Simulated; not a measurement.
# The cost of calculations on CH7BSeSi

CH7BSeSi (SMILES B[SiH](C)[SeH]) has 11 atoms, and is taken here as neutral and with spin multiplicity 1. A geometry optimisation at the PBE0-D4/def2-SVP level (113 basis functions) finished in 11 s, on 2 threads of an AMD EPYC 9R45 (Zen 5). Every run below took under a minute.

Neighbour distances at the start include: Si–Se 2.24 Å, Si–C 1.84 Å, B–Si 1.88 Å, Se–H 1.47 Å. Geometry optimisations, run with an electronic-structure code. Settings: def2-SVP (113 functions).
- PBE-D4: 27 s on 4 threads of an Arm Neoverse V2; energy −2757.17584 hartree, dipole 2.59 D
- PBE0-D4: 11 s on 2 threads of an AMD EPYC 9R45 (Zen 5); energy −2757.28421 hartree, dipole 1.67 D

No ratio is drawn from the two times, since the runs differ in hardware and settings.

The PBE0-D4 run was launched with `dft run input.yaml --threads 2 --pin off --max-ram 3072MiB --backend cpu --events-out ev --progress --plain --runs-dir out`.

Each time is the wall time of a single run on a shared host, where other jobs can slow it. The program was a development build of December 2026, and later builds may differ in speed. Unless noted, its times include a search for a lower state from other starts. The results hold for the settings shown, and need not be converged.
